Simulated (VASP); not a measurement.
A run of VASP 6.6.1 (elastic constants; PBEsol, VASP PAW PBE potentials, recommended, no spin polarisation) on a cell of 2 atoms gave:

Elastic tensor in Voigt notation (GPa, in the Cartesian axes of the cell as first typed):
```
281  76  76   0   0   0
 76 281  76   0   0   0
 76  76 281   0   0   0
  0   0   0 150   0   0
  0   0   0   0 150   0
  0   0   0   0   0 150
```

Task: Which crystal is it?
A. KI (P4mm)
B. LiH (Pm-3m)
C. BAs (F-43m)
D. SmBi (Fm-3m)

Result: C. The cell as given: The structure is cubic, space group F-43m (No. 216). The conventional cell has a = 4.768 Å, b = 4.768 Å, c = 4.768 Å, α = 90.00°, β = 90.00°, γ = 90.00°. B (site symmetry -43m) is surrounded by 4 As at 2.06 Å. As (site symmetry -43m) has 4 B at 2.06 Å as nearest neighbours.

Note on the elastic constants: the cell is under a pressure of 0.87 GPa, the mean of the first three numbers on OUTCAR's first "in kB" line. With IBRION = 6, VASP's tables follow a convention in which the nine constants of the upper-left block (C11, C12, …, C33) lack the cell's pressure, while stability, moduli and sound speeds follow from the slopes of stress against strain, which include it. So 0.87 GPa was added to those nine, and the others, such as C44, are unchanged. That makes C11 281 GPa in place of 280.

Caveat: the PAW data sets were made with another functional, which shifts forces and pressure a little.

The PBEsol elastic-constant run behind this (2 atoms in its input) needed 7.9 min on one MPI rank of Intel Xeon Platinum 8488C (Sapphire Rapids). Command: `mpirun -np 1 vasp_std > vasp.out`. The host was shared with other jobs, which can slow a run.
